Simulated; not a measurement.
Timings for C2H6O4: r²SCAN, CCSD(T) and more

C2H6O4 (SMILES COC(O)(O)O) has 12 atoms, and is taken here as neutral and with spin multiplicity 1. A run at the CCSD(T)/def2-SVP level (114 basis functions) took 32 s, on 2 threads of an Intel Xeon at 2.5 GHz (Skylake/Cascade Lake). Every run below took under a minute.

Neighbour distances: C–O 1.38 to 1.41 Å, O–H 0.96 to 0.97 Å, C–H 1.10 Å. Single points, computed with an electronic-structure code. Hardware for each run: 2 threads of an Intel Xeon at 2.5 GHz (Skylake/Cascade Lake).

Method   Basis                       Energy (hartree)  Correlation energy (hartree)  HOMO–LUMO gap (eV)  Dipole (D)  Wall time  Notes
PBE0     def2-SVPD (180 functions)   −380.06884        –                             8.65                0.46        11 s       also forces
MP2      def2-TZVPP (270 functions)  −380.14713        −1.29084                      –                   –           15 s       6 frozen orbitals
CCSD(T)  def2-SVP (114 functions)    −379.47882        −1.07822                      –                   –           32 s       6 frozen orbitals

No ratio to PBE0/def2-SVPD is drawn for MP2/def2-TZVPP or CCSD(T)/def2-SVP, since the runs differ in settings.

Another geometry was used too. Neighbour distances: C–O 1.38 to 1.42 Å, O–H 0.96 Å, C–H 1.09 Å. Single point, run with an electronic-structure code. Settings: def2-SVP (114 functions); no search from other starts. r²SCAN-D4 took 3.6 s on 2 threads of an Intel Xeon at 2.5 GHz (Skylake/Cascade Lake). Result: energy −380.24446 hartree.

The CCSD(T)/def2-SVP run was launched with:
    dft run input.yaml --threads 2 --pin off --max-ram 4350MiB --events-out events.jsonl --progress --plain --runs-dir runs

Times are wall-clock times, each measured once on a host shared with other jobs, which makes it rough. The times of the program are those of a development build of December 2026. Unless noted, its times include a search for a lower state from other starts. Results belong to these settings; their convergence is not shown here.
